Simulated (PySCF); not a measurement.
C5H9BO3: results and run times by method

C5H9BO3 (SMILES OB(O)C1CCC2OC21) has 18 atoms, and is taken here as neutral and with spin multiplicity 1. An NMR calculation at the B97-2/pcSseg-1 level (198 basis functions) needed 33 s in PySCF, on 1 thread of an Arm Neoverse V1.

Neighbour distances include: C–O 1.41 Å, B–O 1.37 Å, C–C 1.46 to 1.54 Å, B–C 1.58 Å. NMR calculation, computed with PySCF 2.14.0 (with in-house routines). Settings: pcSseg-1 (198 functions); density fitting; continuum solvent, methanol. B97-2 took 33 s on 1 thread of an Arm Neoverse V1. Result: mean C shielding 145.8 ppm, mean H shielding 29.02 ppm, HOMO–LUMO gap 8.58 eV.

The geometry is the same as above. Single point, run with PySCF 2.14.0 (with in-house routines). Settings: pcseg-1 (171 functions); density fitting; continuum solvent, methanol. HF took 4.3 s on 1 thread of an Arm Neoverse V1. Result: energy −443.82422 hartree, HOMO–LUMO gap 15.44 eV, dipole 2.99 D.

Each time is the wall time of a single run on a shared host, where other jobs can slow it. The results hold for the settings shown, and need not be converged.
